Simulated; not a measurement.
# The cost of calculations on C2H4NSi

C2H4NSi has 8 atoms, and is taken here with a charge of +1 and with spin multiplicity 1. A run at the CCSD(T)/def2-TZVPP level (191 basis functions) finished in 2.2 min, on 2 threads of an Arm Neoverse V1. Every run below took under five minutes.

Neighbour distances include: Si–N 1.66 Å, Si–C 1.80 Å, C–N 1.46 Å, N–H 1.02 Å. Single points, run with an electronic-structure code. Settings: def2-TZVPP (191 functions). Each run used 2 threads of an Arm Neoverse V1.
- PBE-D4: 3.3 s; energy −422.09162 hartree
- r²SCAN-D4: 6.0 s; energy −422.28850 hartree
- B3LYP-D4: 4.2 s; energy −422.42757 hartree
- PBE0-D4: 4.1 s; energy −422.10778 hartree, HOMO–LUMO gap 2.29 eV
- ωB97M-V: 27 s; energy −422.31448 hartree
- CCSD(T) (8 frozen orbitals): 2.2 min; energy −421.67829 hartree, correlation energy −0.69064 hartree

With matching settings and hardware, r²SCAN-D4 took about 1.8 times as long as PBE-D4, ωB97M-V about 8.0 times and CCSD(T) about 40 times. The T1 diagnostic reaches 0.047, so coupled cluster is less dependable here than usual.

The CCSD(T) run was launched with `dft run in.yaml --threads 2 --pin off --events-out ev --progress --plain --max-ram 4352MiB`.

Each time is the wall time of a single run on a shared host, where other jobs can slow it. The program was a development build of December 2026, and later builds may differ in speed. Unless noted, its times include a search for a lower state from other starts. The results hold for the settings shown, and need not be converged.
